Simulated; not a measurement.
# The cost of calculations on CH2Cl3Ga

CH2Cl3Ga (SMILES Cl[CH2][Ga]([Cl])[Cl]) has 7 atoms, and is taken here as neutral and with spin multiplicity 3, which need not be its ground state. A run at the PBE0/def2-TZVPD level (247 basis functions) needed 49 s, on 2 threads of an Arm Neoverse V2. Every run below took under a minute.

Neighbour distances: Ga–Cl 2.15 Å, Ga–C 1.97 Å, C–Cl 1.82 Å, C–H 1.10 Å. Single point, computed with an electronic-structure code. Settings: def2-TZVPD (247 functions); unrestricted. PBE0 took 49 s on 2 threads of an Arm Neoverse V2. Result: energy −3344.00731 hartree.

Another geometry was used too. Neighbour distances: Ga–Cl 2.14 Å, Ga–C 1.96 Å, C–Cl 1.82 Å, C–H 1.10 Å. Single point, run with an electronic-structure code. Settings: def2-SVP (110 functions); unrestricted; no search from other starts. r²SCAN-D4 took 6.0 s on 2 threads of an Arm Neoverse V2. Result: energy −3343.88010 hartree.

The PBE0/def2-TZVPD run was launched with `dft run input.yaml --threads 2 --pin off --max-ram 4350MiB --events-out events.jsonl --progress --plain --runs-dir runs`.

Times are wall-clock times, each measured once on a shared host, where other jobs can slow it. The times of the program are those of a development build of December 2026. Unless noted, its times include a search for a lower state from other starts. Results belong to these settings; their convergence is not shown here.
